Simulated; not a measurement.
# The cost of calculations on SnGeNH2F

SnGeNH2F (SMILES [NH2][Sn]#[Ge][F]) has 6 atoms, and is taken here as neutral and with spin multiplicity 1. A run at the r²SCAN-D4/def2-SVP level (96 basis functions) needed 2.9 s, on 1 thread of an Intel Xeon Platinum 8259CL (Cascade Lake). Every run below took under ten seconds.

Neighbour distances: Sn–Ge 2.81 Å, Sn–N 2.03 Å, Ge–F 1.84 Å, N–H 1.01 Å. Single points, run with an electronic-structure code. Each run used 1 thread of an Intel Xeon Platinum 8259CL (Cascade Lake).
- r²SCAN-D4 (def2-SVP, 96 functions; no search from other starts; core potential): 2.9 s; energy −2446.73403 hartree, HOMO–LUMO gap 0.54 eV
- HF (STO-3G, 57 functions): 1.4 s; energy −8167.92669 hartree

No ratio is drawn from the two times, since the runs differ in settings.

The r²SCAN-D4/def2-SVP run was launched with `dft run input.yaml --threads 1 --pin off --max-ram 2610MiB --events-out events.jsonl --progress --plain --runs-dir runs`.

Times are wall-clock times, each measured once on a shared host, where other jobs can slow it. The program was a development build of December 2026, and later builds may differ in speed. Unless noted, its times include a search for a lower state from other starts. The results hold for the settings shown, and need not be converged.
